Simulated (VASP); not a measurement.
# TmCr: results and run times by method

The system is a crystal of composition TmCr. A run at the r²SCAN level (2 atoms, 5×5×5 k mesh) finished in 7.1 min in VASP, with 1 MPI rank on an AMD EPYC (Zen 5). Every run below took under ten minutes.

Cell: 2 atoms, space group F-43m, edges of 4.193 Å, angles of 60°, 26.06 Å³ per atom. Single points with populations, computed with VASP 6.6.1. Settings: a 5×5×5 k mesh; spin-polarised.
- PBE (plane waves to 600 eV with PAW (Cr_pv, Tm)): 2.0 min with 1 MPI rank on an Intel Xeon (Emerald Rapids); no gap, pressure 9.6 GPa, net moment 3.13 μB
- r²SCAN (plane waves to 800 eV with PAW (Cr_pv, Tm)): 7.1 min with 1 MPI rank on an AMD EPYC (Zen 5); no gap, pressure 11.1 GPa, net moment 3.36 μB

No cost ratio is given, since the runs differ in hardware and settings. The time of r²SCAN includes a first step with PBE, which took 88 s.

Each step of the r²SCAN run was launched with `mpirun -np 1 vasp_std > vasp.out`.

Times are wall-clock times, each measured once on a shared host, where other jobs can slow it. Some runs may not have reached the lowest state. The results hold for the settings shown, and need not be converged.
